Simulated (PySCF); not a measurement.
# C4H5S: results and run times by method

C4H5S (SMILES [S-]C1=CCC1) has 10 atoms, and is taken here with a charge of −1 and with spin multiplicity 1. A run at the PBE0/aug-cc-pVDZ level (164 basis functions) took 2.0 min in PySCF, on 1 thread of an Arm Neoverse V1. Every run below took under five minutes.

Neighbour distances: C–S 1.69 Å, C–C 1.35 to 1.54 Å, C–H 1.08 to 1.10 Å. Single points with forces, computed with PySCF 2.14.0. Hardware for each run: 1 thread of an Arm Neoverse V1.
- PBE (pcseg-1, 99 functions): 52 s; energy −553.19501 hartree, HOMO–LUMO gap 3.89 eV
- HF (def2-SVP, 99 functions): 8.7 s; energy −551.62110 hartree, HOMO–LUMO gap 10.84 eV
- B3LYP (6-31G*, 89 functions; Cartesian functions): 38 s; energy −553.60419 hartree, HOMO–LUMO gap 5.59 eV
- PBE0 (def2-SVP, 99 functions): 44 s; energy −553.04022 hartree, HOMO–LUMO gap 5.79 eV
- PBE0 (aug-cc-pVDZ, 164 functions): 2.0 min; energy −553.31453 hartree, HOMO–LUMO gap 3.15 eV

At the same numerical settings on the same kind of machine, PBE0/def2-SVP took about 5.0 times as long as HF/def2-SVP. No ratio to HF/def2-SVP is drawn for B3LYP/6-31G* or PBE0/aug-cc-pVDZ, since the runs differ in settings. The highest filled level lies above zero in at least one run, where the extra charge is then held only by the finite basis.

The PBE0/aug-cc-pVDZ run was launched with `OMP_NUM_THREADS=1 python run.py`.

Each time is the wall time of a single run on a host shared with other jobs, which makes it rough. The results hold for the settings shown, and need not be converged.
